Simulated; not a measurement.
ZrH3O3Cl at 2 levels of theory: results, times and hardware

ZrH3O3Cl has 8 atoms, and is taken here as neutral and with spin multiplicity 3, which need not be its ground state. A run at the PBE0/def2-TZVPD level (233 basis functions) finished in 2.8 min, on 2 threads of an Arm Neoverse V2.

Neighbour distances: Zr–Cl 2.39 Å, Zr–O 1.91 Å, O–H 0.96 Å. Single point, computed with an electronic-structure code. Settings: def2-TZVPD (233 functions); unrestricted; core potential. PBE0 took 2.8 min on 2 threads of an Arm Neoverse V2. Result: energy −734.48653 hartree.

Another geometry was used too. Neighbour distances: Zr–Cl 2.28 Å, Zr–O 1.87 Å, O–H 0.96 to 0.97 Å. Single point, run with an electronic-structure code. Settings: def2-SVP (106 functions); unrestricted; no search from other starts; core potential. r²SCAN-D4 took 12 s on 2 threads of an Arm Neoverse V2. Result: energy −734.30816 hartree.

The PBE0/def2-TZVPD run was launched with:
    dft run input.yaml --threads 2 --pin off --max-ram 5220MiB --events-out events.jsonl --progress --plain --runs-dir runs

Times are wall-clock times, each measured once on a shared host, where other jobs can slow it. The times of the program are those of a development build of December 2026. Unless noted, its times include a search for a lower state from other starts. The results hold for the settings shown, and need not be converged.
